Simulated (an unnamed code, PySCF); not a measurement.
# C4H10N2 at 5 levels of theory: results, times and hardware

C4H10N2 (SMILES [H]N=CCNCC) has 16 atoms, and is taken here as neutral and with spin multiplicity 1. A run at the CCSD(T)/def2-SVP level (134 basis functions) needed 19 s in the unnamed code, on 4 threads of an Arm Neoverse V1.

Neighbour distances: C–N 1.25 to 1.46 Å, C–C 1.50 to 1.52 Å, N–H 1.02 Å, C–H 1.09 to 1.10 Å. TDDFT calculations with polarisability, computed with PySCF 2.14.0 (with in-house routines). Settings: def2-SVPD (200 functions); density fitting. Each run used 1 thread of an Arm Neoverse V1.
- HCTH407 (6 singlets and 2 triplets; continuum solvent, chloroform): lowest singlet excitation 3.89 eV, HOMO–LUMO gap 3.84 eV
- PBE0 (6 singlets and 2 triplets): lowest singlet excitation 4.75 eV, HOMO–LUMO gap 6.13 eV

Another geometry was used too. Neighbour distances: C–N 1.28 to 1.46 Å, C–C 1.52 to 1.53 Å, N–H 1.03 to 1.04 Å, C–H 1.11 to 1.12 Å. Single points, computed with the unnamed code. Hardware for each run: 4 threads of an Arm Neoverse V1.
- MP2 (def2-TZVPP, 326 functions; 6 frozen orbitals): 6.3 s; energy −267.36147 hartree, correlation energy −1.10249 hartree
- CCSD(T) (def2-SVP, 134 functions; 6 frozen orbitals): 19 s; energy −266.95845 hartree, correlation energy −0.99718 hartree

No cost ratio is given, since the runs differ in settings.

Another geometry was used too. Neighbour distances: C–N 1.25 to 1.45 Å, C–C 1.51 to 1.53 Å, N–H 1.02 Å, C–H 1.09 to 1.10 Å. Single point, run with the unnamed code. Settings: def2-SVP (134 functions); no search from other starts. r²SCAN-D4 took 1.6 s on 4 threads of an Arm Neoverse V1. Result: energy −267.55452 hartree.

The CCSD(T)/def2-SVP run was launched with `dft run input.yaml --threads 4 --pin off --max-ram 7830MiB --events-out events.jsonl --progress --plain --runs-dir runs`.

Each time is the wall time of a single run on a host shared with other jobs, which makes it rough. The times of the unnamed code are those of a development build of December 2026. Unless noted, its times include a search for a lower state from other starts. The results hold for the settings shown, and need not be converged.
